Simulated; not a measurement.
# What HF and r²SCAN cost for CuSiNH2OF2

CuSiNH2OF2 (SMILES O[Si](F)=[NH+][Cu-][F]) has 8 atoms, and is taken here as neutral and with spin multiplicity 1. A run at the r²SCAN-D4/def2-SVP level (115 basis functions) took 1.6 s, on 2 threads of an Intel Xeon 6975P-C (Granite Rapids). Every run below took under ten seconds.

Neighbour distances include: Cu–F 1.71 Å, Cu–N 1.89 Å, Si–F 1.60 Å, Si–O 1.58 Å. Single points, run with an electronic-structure code. Hardware for each run: 2 threads of an Intel Xeon 6975P-C (Granite Rapids).
- r²SCAN-D4 (def2-SVP, 115 functions; no search from other starts): 1.6 s; energy −2260.22591 hartree, HOMO–LUMO gap 1.57 eV
- HF (STO-3G, 49 functions): 1.4 s; energy −2230.61579 hartree

No ratio is drawn from the two times, since the runs differ in settings.

The r²SCAN-D4/def2-SVP run was launched with `dft run input.yaml --threads 2 --pin off --max-ram 4350MiB --events-out events.jsonl --progress --plain --runs-dir runs`.

Each time is the wall time of a single run on a shared host, where other jobs can slow it. The times of the program are those of a development build of December 2026. Unless noted, its times include a search for a lower state from other starts. Results belong to these settings; their convergence is not shown here.
